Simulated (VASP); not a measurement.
Sn3S at 2 levels of theory: results, times and hardware

The system is a crystal of composition Sn3S. A relaxation of cell and atoms at the r²SCAN-D4 level (4 atoms, 6×6×6 k mesh) needed 8.9 min in VASP, with 1 MPI rank on an Intel Xeon.

Starting cell: 4 atoms, space group Pm-3m, edges of 4.290 Å, angles of 90°, 19.74 Å³ per atom. Relaxations of cell and atoms, computed with VASP 6.6.1. Settings: no spin polarisation.

Method      Basis                  k mesh  Relaxed volume (Å³/atom)  Gap (eV)  Wall time  Hardware
PBE-D3(BJ)  PAW (S, Sn_d), 500 eV  5×5×5   24.68                     none      36 s       1 MPI rank, Intel Xeon Platinum 8481C (Sapphire Rapids)
r²SCAN-D4   PAW (S, Sn_d), 550 eV  6×6×6   24.80                     none      8.9 min    1 MPI rank, Intel Xeon

No ratio is drawn from the two times, since the runs differ in hardware and settings. The time of r²SCAN-D4 includes a first relaxation with PBE, which took 75 s.

Each step of the r²SCAN-D4 run was launched with:
    mpirun -np 1 vasp_std > vasp.out

Each time is the wall time of a single run on a shared host, where other jobs can slow it. Results belong to these settings; their convergence is not shown here.
